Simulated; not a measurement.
How long does CCSD(T) take for TaSiH4O4F5?

TaSiH4O4F5 has 15 atoms, and is taken here as neutral and with spin multiplicity 1. A run at the CCSD(T)/def2-TZVPP level took 32 s, on one NVIDIA H100 GPU and 4 threads of an AMD EPYC 7R13 (Zen 3).

Neighbour distances: Ta–F 1.85 to 1.92 Å, Ta–O 2.20 Å, Si–O 1.62 to 1.74 Å, O–H 0.96 to 0.97 Å. Single points, computed with an electronic-structure code. Settings: def2-TZVPP; core potential. Each run used one NVIDIA H100 GPU and 4 threads of an AMD EPYC 7R13 (Zen 3).

Method     Energy (hartree)  Dipole (D)  Wall time  Notes
PBE-D4     −1149.15166       2.61        2.9 s      also forces
r²SCAN-D4  −1149.72214       2.64        3.3 s      also forces
B3LYP-D4   −1150.09944       2.64        3.0 s      also forces
PBE0-D4    −1149.11650       2.67        3.0 s      also forces
ωB97M-V    −1149.74748       2.65        5.3 s      also forces
PBE-QIDH   −1148.83581       –           4.7 s
MP2        −1148.01378       –           2.5 s
CCSD(T)    −1148.09320       –           32 s

No ratio to PBE-D4 is drawn for the higher levels, because of different settings or a GPU on a shared host.

Each time is the wall time of a single run on a host shared with other jobs, which makes it rough. Other jobs may have used the GPU too. The program was a development build of December 2026, and later builds may differ in speed. Unless noted, its times include a search for a lower state from other starts. Results belong to these settings; their convergence is not shown here.
